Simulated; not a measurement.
# What BLYP and CCSD(T) cost for SnH2SeClF

SnH2SeClF (SMILES [F][SnH]([Cl])[SeH]) has 6 atoms, and is taken here as neutral and with spin multiplicity 1. A run at the CCSD(T)/def2-TZVPP level (199 basis functions) needed 2.4 min, on 4 threads of an Arm Neoverse V1. Every run below took under five minutes.

Neighbour distances include: Sn–Se 2.49 Å, Sn–Cl 2.31 Å, Sn–F 1.91 Å, Sn–H 1.70 Å. Single points, run with an electronic-structure code. Settings: core potential. Each one ran with 4 threads of an Arm Neoverse V1.

| Method | Basis | Energy (hartree) | Correlation energy (hartree) | HOMO–LUMO gap (eV) | Dipole (D) | Wall time | Notes |
| --- | --- | --- | --- | --- | --- | --- | --- |
| BLYP-D4 | def2-TZVPP (199 functions) | −3177.24798 | – | 3.63 | – | 2.2 s |  |
| revPBE-D4 | def2-TZVPP (199 functions) | −3177.00545 | – | 3.80 | – | 2.1 s |  |
| B97M-V | def2-TZVPP (199 functions) | −3176.67651 | – | 4.41 | – | 10 s |  |
| r²SCAN-D4 | def2-TZVPP (199 functions) | −3177.26794 | – | 4.26 | 2.29 | 6.0 s | also forces |
| HSE06-D4 | def2-TZVPP (199 functions) | −3176.73490 | – | 5.07 | – | 3.7 s |  |
| PBE0-D4 | def2-TZVPP (199 functions) | −3176.74540 | – | 5.84 | – | 3.6 s |  |
| r²SCAN0-D4 | def2-TZVPP (199 functions) | −3177.21357 | – | 6.14 | – | 6.5 s |  |
| B2PLYP | def2-TZVPP (199 functions) | −3176.49445 | – | – | – | 6.0 s | 19 frozen orbitals |
| MP2 | def2-QZVPP (358 functions) | −3175.12748 | −1.59321 | – | – | 16 s | 19 frozen orbitals |
| RPA@PBE | def2-TZVPP (199 functions) | −3174.94364 | −1.54817 | – | – | 5.5 s | 19 frozen orbitals |
| CCSD(T) | def2-TZVPP (199 functions) | −3174.55037 | −1.08445 | – | – | 2.4 min | 19 frozen orbitals |

With matching settings and hardware, B2PLYP/def2-TZVPP took about 2.8 times as long as BLYP-D4/def2-TZVPP, RPA@PBE/def2-TZVPP about 2.6 times and CCSD(T)/def2-TZVPP about 67 times. No ratio to BLYP-D4/def2-TZVPP is drawn for r²SCAN-D4/def2-TZVPP or MP2/def2-QZVPP, since the runs differ in settings.

The CCSD(T)/def2-TZVPP run was launched with `dft run in.yaml --threads 4 --pin off --events-out ev --progress --plain --max-ram 10444MiB`.

Each time is the wall time of a single run on a host shared with other jobs, which makes it rough. The times of the program are those of a development build of December 2026. Unless noted, its times include a search for a lower state from other starts. The results hold for the settings shown, and need not be converged.
